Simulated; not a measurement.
# What PBE0 and CCSD(T) cost for CH3FOS2W

CH3FOS2W (SMILES C[O][W]([F])(=[S])=[S]) has 9 atoms, and is taken here as neutral and with spin multiplicity 3, which need not be its ground state. A run at the CCSD(T)/def2-SVP level (125 basis functions) took 3.9 min, on 2 threads of an Arm Neoverse V2.

Neighbour distances include: W–S 2.21 Å, W–F 1.87 Å, W–O 1.84 Å, C–O 1.41 Å. Single points, computed with an electronic-structure code. Settings: unrestricted; core potential. Each run used 2 threads of an Arm Neoverse V2.
- MP2 (def2-TZVPP, 275 functions; 13 frozen orbitals): 70 s; energy −1077.06454 hartree, correlation energy −1.45813 hartree
- CCSD(T) (def2-SVP, 125 functions; 13 frozen orbitals): 3.9 min; energy −1076.18484 hartree, correlation energy −1.14655 hartree

No ratio is drawn from the two times, since the runs differ in settings.

Another geometry was used too. Neighbour distances include: W–S 2.13 Å, W–F 1.86 Å, W–O 1.83 Å, C–O 1.40 Å. Single point, run with an electronic-structure code. Settings: def2-SVPD (179 functions); unrestricted; core potential. PBE0 took 50 s on 2 threads of an Arm Neoverse V2. Result: energy −1077.64862 hartree.

The CCSD(T)/def2-SVP run was launched with `dft run input.yaml --threads 2 --pin off --max-ram 5220MiB --events-out events.jsonl --progress --plain --runs-dir runs`.

Each time is the wall time of a single run on a host shared with other jobs, which makes it rough. The program was a development build of December 2026, and later builds may differ in speed. Unless noted, its times include a search for a lower state from other starts. Results belong to these settings; their convergence is not shown here.
